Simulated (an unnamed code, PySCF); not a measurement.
# C6H9AlO: results and run times by method

C6H9AlO (SMILES CC#CC=C[O][AlH][CH3]) has 17 atoms, and is taken here as neutral and with spin multiplicity 1. A run at the CCSD(T)/def2-SVP level (161 basis functions) needed 49 s in the unnamed code, on 4 threads of an Arm Neoverse V2.

Neighbour distances include: Al–O 1.73 Å, Al–C 1.94 Å, C–O 1.34 Å, C–C 1.22 to 1.45 Å. Single points, computed with the unnamed code. Each one ran with 4 threads of an Arm Neoverse V2.

| Method | Basis | Energy (hartree) | Correlation energy (hartree) | Wall time | Notes |
| --- | --- | --- | --- | --- | --- |
| MP2 | def2-TZVPP (385 functions) | −550.61040 | −1.27857 | 12 s | 12 frozen orbitals |
| CCSD(T) | def2-SVP (161 functions) | −550.04742 | −1.14756 | 49 s | 12 frozen orbitals |

No cost ratio is given, since the runs differ in settings.

Another geometry was used too. Neighbour distances include: Al–O 1.66 Å, Al–C 1.99 Å, C–O 1.35 Å, C–C 1.20 to 1.45 Å. NMR calculation with field gradients and fields on a grid, run with PySCF 2.14.0 (with in-house routines). Settings: pcSseg-1 (188 functions); density fitting; PBE0. Result: mean C shielding 113.6 ppm, mean H shielding 29.09 ppm, HOMO–LUMO gap 5.10 eV.

Neighbour distances include: Al–O 1.66 Å, Al–C 1.99 Å, C–O 1.35 Å, C–C 1.20 to 1.45 Å. Single point, computed with the unnamed code. Settings: def2-SVP (161 functions); no search from other starts. r²SCAN-D4 took 1.9 s on 4 threads of an Arm Neoverse V2. Result: energy −551.15781 hartree.

The CCSD(T)/def2-SVP run was launched with `dft run input.yaml --threads 4 --pin off --max-ram 7830MiB --events-out events.jsonl --progress --plain --runs-dir runs`.

Times are wall-clock times, each measured once on a host shared with other jobs, which makes it rough. The times of the unnamed code are those of a development build of December 2026. Unless noted, its times include a search for a lower state from other starts. The results hold for the settings shown, and need not be converged.
